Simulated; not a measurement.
# Timings for CH5BeNS: HF and r²SCAN

CH5BeNS (SMILES [BeH][NH]CS) has 9 atoms, and is taken here as neutral and with spin multiplicity 1. A run at the r²SCAN-D4/def2-SVP level (80 basis functions) took 1.2 s, on 2 threads of an AMD EPYC 7R43 (Zen 3). Every run below took under ten seconds.

Neighbour distances include: C–S 1.89 Å, C–N 1.40 Å, Be–N 1.52 Å, S–H 1.33 Å. Single points, run with an electronic-structure code. Each one ran with 2 threads of an AMD EPYC 7R43 (Zen 3).

| Method | Basis | Energy (hartree) | Wall time | Notes |
| --- | --- | --- | --- | --- |
| r²SCAN-D4 | def2-SVP (80 functions) | −508.50063 | 1.2 s | no search from other starts |
| HF | STO-3G (29 functions) | −501.67697 | 0.16 s |  |

No cost ratio is given, since the runs differ in settings.

The r²SCAN-D4/def2-SVP run was launched with `dft run input.yaml --threads 2 --pin off --max-ram 4350MiB --events-out events.jsonl --progress --plain --runs-dir runs`.

Times are wall-clock times, each measured once on a host shared with other jobs, which makes it rough. The program was a development build of December 2026, and later builds may differ in speed. Unless noted, its times include a search for a lower state from other starts. The results hold for the settings shown, and need not be converged.
